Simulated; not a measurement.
# Timings for Ta3As: PBE and r²SCAN

The system is a periodic cell of composition Ta3As. A relaxation of cell and atoms at the r²SCAN level (32 atoms, 4×4×8 k mesh) took 16 min, on 4 threads of an Intel Xeon 6975P-C (Granite Rapids).

Starting cell: 32 atoms, space group P4_2/n, edges of 10.324, 10.324 and 5.153 Å, angles of 90°, 17.16 Å³ per atom. Relaxations of cell and atoms, run with an electronic-structure code. Settings: a 4×4×8 k mesh; no spin polarisation.

| Method | Basis | Relaxed volume (Å³/atom) | Gap (eV) | Wall time | Hardware |
| --- | --- | --- | --- | --- | --- |
| PBE | PAW, 420 eV | 17.38 | none | 15 min | 4 threads, Arm Neoverse V2 |
| r²SCAN | PAW, 500 eV | 17.13 | none | 16 min | 4 threads, Intel Xeon 6975P-C (Granite Rapids) |

No ratio is drawn from the two times, since the runs differ in hardware and settings.

The r²SCAN run was launched with `dft run input.yaml --threads 4 --pin off --max-ram 10240MiB --backend cpu --events-out ev --progress --plain --runs-dir out`.

Each time is the wall time of a single run on a shared host, where other jobs can slow it. The program was a development build of December 2026, and later builds may differ in speed. Results belong to these settings; their convergence is not shown here.
